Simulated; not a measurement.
# Timings for CH8GeSSi: PBE, CCSD(T) and more

CH8GeSSi (SMILES [SiH3][GeH2][CH2]S) has 12 atoms, and is taken here as neutral and with spin multiplicity 1. A run at the CCSD(T)/def2-TZVPP level (275 basis functions) finished in 3.5 min, on 4 threads of an Arm Neoverse V2. Every run below took under five minutes.

Neighbour distances include: Ge–Si 2.38 Å, Ge–C 1.97 Å, C–S 1.81 Å, Ge–H 1.54 Å. Single points, run with an electronic-structure code. Each run used 4 threads of an Arm Neoverse V2.

| Method | Basis | Energy (hartree) | Correlation energy (hartree) | HOMO–LUMO gap (eV) | Dipole (D) | Wall time | Notes |
| --- | --- | --- | --- | --- | --- | --- | --- |
| PBE-D4 | def2-TZVPP (275 functions) | −2806.93876 | – | 4.65 | 1.01 | 2.7 s | also forces |
| r²SCAN-D4 | def2-TZVPP (275 functions) | −2807.54654 | – | 5.17 | 1.06 | 5.5 s | also forces |
| PBE0-D4 | def2-TZVPP (275 functions) | −2807.06736 | – | 6.69 | – | 3.7 s |  |
| ωB97M-V | def2-TZVPP (275 functions) | −2807.43229 | – | 10.60 | 1.03 | 13 s | also forces |
| ωB97X-V | def2-TZVPP (275 functions) | −2807.33009 | – | 11.03 | – | 9.0 s |  |
| B2PLYP | def2-TZVPP (275 functions) | −2806.97085 | – | – | – | 6.0 s | 20 frozen orbitals |
| MP2 | def2-QZVPP (526 functions) | −2805.49955 | −1.05016 | – | – | 25 s | 20 frozen orbitals |
| CCSD(T) | def2-TZVPP (275 functions) | −2805.22712 | −0.84174 | – | – | 3.5 min | 20 frozen orbitals |

With matching settings and hardware, r²SCAN-D4/def2-TZVPP took about 2.1 times as long as PBE-D4/def2-TZVPP, and ωB97M-V/def2-TZVPP about 4.9 times. No ratio to PBE-D4/def2-TZVPP is drawn for the other higher levels, since the runs differ in settings.

The CCSD(T)/def2-TZVPP run was launched with `dft run in.yaml --threads 4 --pin off --events-out ev --progress --plain --max-ram 10444MiB`.

Times are wall-clock times, each measured once on a shared host, where other jobs can slow it. The times of the program are those of a development build of December 2026. Unless noted, its times include a search for a lower state from other starts. The results hold for the settings shown, and need not be converged.
